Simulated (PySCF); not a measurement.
# What LC-ωPBE and PBE0 cost for C6H9Br

C6H9Br (SMILES CC1C=CC1(C)Br) has 16 atoms, and is taken here as neutral and with spin multiplicity 1. A TDDFT calculation at the PBE0/def2-SVPD level (233 basis functions) needed 44 s in PySCF, on 1 thread of an Arm Neoverse V1. Every run below took under five minutes.

Neighbour distances: C–Br 1.98 Å, C–C 1.33 to 1.56 Å, C–H 1.07 to 1.09 Å. TDDFT calculations with polarisability, computed with PySCF 2.14.0 (with in-house routines). Settings: density fitting. Each one ran with 1 thread of an Arm Neoverse V1.
- LC-ωPBE (ANO-RCC-VDZP, 156 functions; 1 singlet and 2 triplets): 95 s; lowest singlet excitation 6.26 eV, HOMO–LUMO gap 12.01 eV
- PBE0 (def2-SVPD, 233 functions; 6 singlets and 2 triplets): 44 s; lowest singlet excitation 5.65 eV, HOMO–LUMO gap 6.88 eV
- ωB97X (def2-SVPD, 233 functions; 6 singlets; Tamm–Dancoff): 46 s; lowest singlet excitation 6.07 eV, HOMO–LUMO gap 11.31 eV

No ratio to LC-ωPBE/ANO-RCC-VDZP is drawn for PBE0/def2-SVPD or ωB97X/def2-SVPD, since the runs differ in settings.

Times are wall-clock times, each measured once on a shared host, where other jobs can slow it. Results belong to these settings; their convergence is not shown here.
